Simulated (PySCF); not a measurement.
# C5H12P2Se: results and run times by method

C5H12P2Se (SMILES CP1CC[PH](=[Se])CC1) has 20 atoms, and is taken here as neutral and with spin multiplicity 1. An NMR calculation at the PBE0/pcSseg-1 level (234 basis functions) took 57 s in PySCF, on 1 thread of an Arm Neoverse V2. Every run below took under a minute.

Neighbour distances include: P–Se 2.09 Å, C–P 1.83 to 1.86 Å, C–C 1.53 Å, P–H 1.43 Å. NMR calculations, run with PySCF 2.14.0 (with in-house routines). Settings: pcSseg-1 (234 functions); density fitting. Each run used 1 thread of an Arm Neoverse V2.
- B97-2: 52 s; mean C shielding 154.4 ppm, mean H shielding 29.39 ppm, HOMO–LUMO gap 6.03 eV
- PBE0 (continuum solvent, dimethylsulfoxide): 57 s; mean C shielding 156.3 ppm, mean H shielding 29.14 ppm, HOMO–LUMO gap 6.88 eV

No ratio is drawn from the two times, since the runs differ in settings.

Times are wall-clock times, each measured once on a host shared with other jobs, which makes it rough. Results belong to these settings; their convergence is not shown here.
